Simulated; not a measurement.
# C2H10GeOSi at 3 levels of theory: results, times and hardware

C2H10GeOSi (SMILES C[O][GeH2][SiH2]C) has 15 atoms, and is taken here as neutral and with spin multiplicity 1. A run at the CCSD(T)/def2-SVP level (142 basis functions) took 67 s, on 2 threads of an Intel Xeon at 2.5 GHz (Skylake/Cascade Lake). Every run below took under five minutes.

Neighbour distances include: Ge–Si 2.38 Å, Ge–O 1.80 Å, Si–C 1.89 Å, C–O 1.41 Å. Single points, run with an electronic-structure code. Each one ran with 2 threads of an Intel Xeon at 2.5 GHz (Skylake/Cascade Lake).
- MP2 (def2-TZVPP, 323 functions; 17 frozen orbitals): 27 s; energy −2521.79054 hartree, correlation energy −0.98082 hartree
- CCSD(T) (def2-SVP, 142 functions; 17 frozen orbitals): 67 s; energy −2521.15272 hartree, correlation energy −0.89391 hartree

No cost ratio is given, since the runs differ in settings.

Another geometry was used too. Neighbour distances include: Ge–Si 2.36 Å, Ge–O 1.78 Å, Si–C 1.90 Å, C–O 1.40 Å. Single point, computed with an electronic-structure code. Settings: def2-SVP (142 functions); no search from other starts. r²SCAN-D4 took 5.4 s on 2 threads of an Intel Xeon at 2.5 GHz (Skylake/Cascade Lake). Result: energy −2523.35988 hartree, HOMO–LUMO gap 5.12 eV.

The CCSD(T)/def2-SVP run was launched with `dft run input.yaml --threads 2 --pin off --max-ram 5220MiB --events-out events.jsonl --progress --plain --runs-dir runs`.

Times are wall-clock times, each measured once on a shared host, where other jobs can slow it. The times of the program are those of a development build of December 2026. Unless noted, its times include a search for a lower state from other starts. The results hold for the settings shown, and need not be converged.
